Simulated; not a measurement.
# La34NO54: results and run times by method

The system is a supercell of composition La34NO54. A run at the r²SCAN level (89 atoms, 1×1×1 k mesh) finished in 17 s, on one NVIDIA H100 GPU and 4 threads of an AMD EPYC 7R13 (Zen 3). Every run below took under a minute.

Cell: 89 atoms, edges of 11.822, 11.822 and 12.376 Å, angles of 90°, 90° and 120°, 16.83 Å³ per atom. Single points with forces, computed with an electronic-structure code. Settings: spin-polarised; total moment held. Hardware for each run: one NVIDIA H100 GPU and 4 threads of an AMD EPYC 7R13 (Zen 3).
- PBE (plane waves to 420 eV with PAW (an earlier set); 2×2×2 shifted mesh; started from an earlier run; also populations, field gradients and analysis of states): 42 s; gap 0.04 eV, largest force 0.097 eV/Å, net moment 1.00 μB
- r²SCAN (plane waves to 500 eV with PAW (an earlier set); 1×1×1 mesh): 17 s; gap 0.08 eV, largest force 0.677 eV/Å, net moment 1.00 μB

No cost ratio is given, since the runs differ in settings.

Times are wall-clock times, each measured once on a host shared with other jobs, which makes it rough. Other jobs may have used the GPU too. The times of the program are those of a development build of December 2026. With spin, its times can include a search for a lower state. Gaps lie between the cell's highest filled and lowest empty level on the k mesh. Results belong to these settings; their convergence is not shown here.
